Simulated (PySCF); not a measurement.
# C7H9ClNP: results and run times by method

C7H9ClNP (SMILES CC(C)c1cnc(Cl)cp1) has 19 atoms, and is taken here as neutral and with spin multiplicity 1. An NMR calculation at the PBE0/pcSseg-1 level (229 basis functions) needed 38 s in PySCF, on 1 thread of an Intel Xeon 6975P-C (Granite Rapids). Every run below took under a minute.

Neighbour distances include: C–Cl 1.75 Å, C–P 1.73 to 1.74 Å, C–N 1.31 to 1.33 Å, C–C 1.39 to 1.53 Å. NMR calculations, computed with PySCF 2.14.0 (with in-house routines). Settings: pcSseg-1 (229 functions); density fitting. Each one ran with 1 thread of an Intel Xeon 6975P-C (Granite Rapids).
- KT3: 51 s; mean C shielding 82.9 ppm, mean H shielding 28.23 ppm, HOMO–LUMO gap 3.56 eV
- PBE0 (continuum solvent, methanol): 38 s; mean C shielding 77.3 ppm, mean H shielding 27.99 ppm, HOMO–LUMO gap 5.38 eV

No ratio is drawn from the two times, since the runs differ in settings.

Each time is the wall time of a single run on a shared host, where other jobs can slow it. The results hold for the settings shown, and need not be converged.
